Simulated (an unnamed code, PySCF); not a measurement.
# GaH3Cl: results and run times by method

GaH3Cl (SMILES [Cl][GaH3-]) has 5 atoms, and is taken here with a charge of −1 and with spin multiplicity 3, which need not be its ground state. A run at the PBE0-D4/def2-TZVPD level (127 basis functions) finished in the unnamed code, on 4 threads of an Intel Xeon at 2.7 GHz.

Neighbour distances: Ga–Cl 2.09 Å, Ga–H 1.57 Å. Single points, run with PySCF 2.14.0. Settings: STO-6G (30 functions); unrestricted. Each one ran with 1 thread of an Arm Neoverse V1.

| Method | Energy (hartree) | Correlation energy (hartree) | Wall time | Notes |
| --- | --- | --- | --- | --- |
| r²SCAN | −2374.39145 | – | 20 s |  |
| B3LYP | −2374.30502 | – | 21 s |  |
| PBE0 | −2373.95780 | – | 22 s |  |
| B2PLYP | −2373.77334 | – | 27 s | 14 frozen orbitals |
| MP2 | −2372.32038 | −0.03550 | 2.5 s | 14 frozen orbitals |
| CISD | −2372.33851 | −0.05362 | 2.5 s | 14 frozen orbitals |

On like hardware and at like settings, PBE0 took about 1.1 times as long as r²SCAN. No ratio to r²SCAN is drawn for B2PLYP, MP2 or CISD, because of a very short run or possibly different loads on the hosts. The highest filled level lies above zero in at least one run, where the extra charge is then held only by the finite basis.

Another geometry was used too. Neighbour distances: Ga–Cl 2.34 Å, Ga–H 1.61 Å. Single points, computed with the unnamed code. Settings: def2-TZVPD (127 functions); unrestricted; no search from other starts. Each run used 4 threads of an Intel Xeon at 2.7 GHz.

| Method | Energy (hartree) | Notes |
| --- | --- | --- |
| PBE-D4 | −2386.29452 | started from an earlier run |
| r²SCAN-D4 | −2386.72883 | started from an earlier run |
| PBE0-D4 | −2386.35688 |  |

No ratio to PBE-D4 is drawn for r²SCAN-D4 or PBE0-D4, because of different settings or a start from an earlier run. The highest filled level lies above zero in at least one run, where the extra charge is then held only by the finite basis.

The PBE0-D4/def2-TZVPD run was launched with `dft run in.yaml --threads 4 --pin off --events-out ev --progress --plain --max-ram 3916MiB`.

Times are wall-clock times, each measured once on a host shared with other jobs, which makes it rough. The unnamed code was a development build of December 2026. Results belong to these settings; their convergence is not shown here.
